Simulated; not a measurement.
UGdC4 at 4 levels of theory: results, times and hardware

The system is a crystal of composition UGdC4. A run at the HSE06 level (6 atoms, 6×6×4 k mesh) took 82 s, on 8 threads of an Arm Neoverse V1, building on an earlier run. Every run below took under five minutes.

Starting cell: 6 atoms, space group P4/mmm, edges of 3.774, 3.774 and 6.355 Å, angles of 90°, 15.09 Å³ per atom. Relaxations at fixed volume, computed with an electronic-structure code. Further output: populations. Settings: a 6×6×4 k mesh; spin-polarised; started from an earlier run. Each run used 8 threads of an Arm Neoverse V2.

Method    Basis        Gap (eV)  Net moment (μB)  Wall time  Notes
LDA+U     PAW, 420 eV  none      9.81             8.6 s      U = 6 eV on Gd, 4 eV on U
r²SCAN+U  PAW, 500 eV  none      9.94             24 s       U = 4 eV on Gd, 2 eV on U

No cost ratio is given, since the runs differ in settings.

Another cell: 6 atoms, space group P4/mmm, edges of 3.776, 3.776 and 6.356 Å, angles of 90°, 15.10 Å³ per atom. Single points with forces, stress and populations, run with an electronic-structure code. Settings: plane waves to 420 eV with PAW; a 6×6×4 k mesh; spin-polarised. Hardware for each run: 8 threads of an Arm Neoverse V1.

Method  Gap (eV)  Pressure (GPa)  Largest force (eV/Å)  Net moment (μB)  Wall time  Notes
PBE     none      −8.5            0.978                 4.57             5.3 s      also fields on a grid
HSE06   none      −7.0            0.398                 4.07             82 s       started from an earlier run; also DOS

No cost ratio is given, since the runs differ in settings.

The HSE06 run was launched with:
    dft run input.yaml --threads 8 --pin off --max-ram 12288MiB --backend cpu --events-out ev --progress --plain --runs-dir out

Times are wall-clock times, each measured once on a shared host, where other jobs can slow it. The times of the program are those of a development build of December 2026. With spin, its times can include a search for a lower state. Some runs may not have reached the lowest state. Results belong to these settings; their convergence is not shown here.
